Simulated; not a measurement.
# What r²SCAN and CCSD(T) cost for CHAlBCu

CHAlBCu (SMILES B=[C-][Al+][Cu]) has 5 atoms, and is taken here as neutral and with spin multiplicity 1. A run at the CCSD(T)/def2-TZVP level (150 basis functions) needed 54 s, on 1 thread of an AMD EPYC (Zen 3).

Neighbour distances: Cu–Al 2.36 Å, Al–C 1.83 Å, B–C 1.37 Å, B–H 1.16 Å. Single points, run with an electronic-structure code. Each run used 1 thread of an AMD EPYC (Zen 3).
- r²SCAN-D4 (def2-SVP, 82 functions; no search from other starts): 6.0 s; energy −1945.96383 hartree
- HF (STO-3G, 38 functions): 14 s; energy −1921.48818 hartree

No cost ratio is given, since the runs differ in settings. A busy host probably lengthened the run of HF/STO-3G.

Another geometry was used too. Neighbour distances: Cu–Al 2.27 Å, Al–C 1.77 Å, B–C 1.36 Å, B–H 1.19 Å. Single point, computed with an electronic-structure code. Settings: def2-TZVP (150 functions). CCSD(T) (12 frozen orbitals) took 54 s on 1 thread of an AMD EPYC (Zen 3). Result: energy −1944.86939 hartree, correlation energy −0.94901 hartree.

The CCSD(T)/def2-TZVP run was launched with `dft run input.yaml --threads 1 --pin off --max-ram 2610MiB --events-out events.jsonl --progress --plain --runs-dir runs`.

Each time is the wall time of a single run on a shared host, where other jobs can slow it. The times of the program are those of a development build of December 2026. Unless noted, its times include a search for a lower state from other starts. The results hold for the settings shown, and need not be converged.
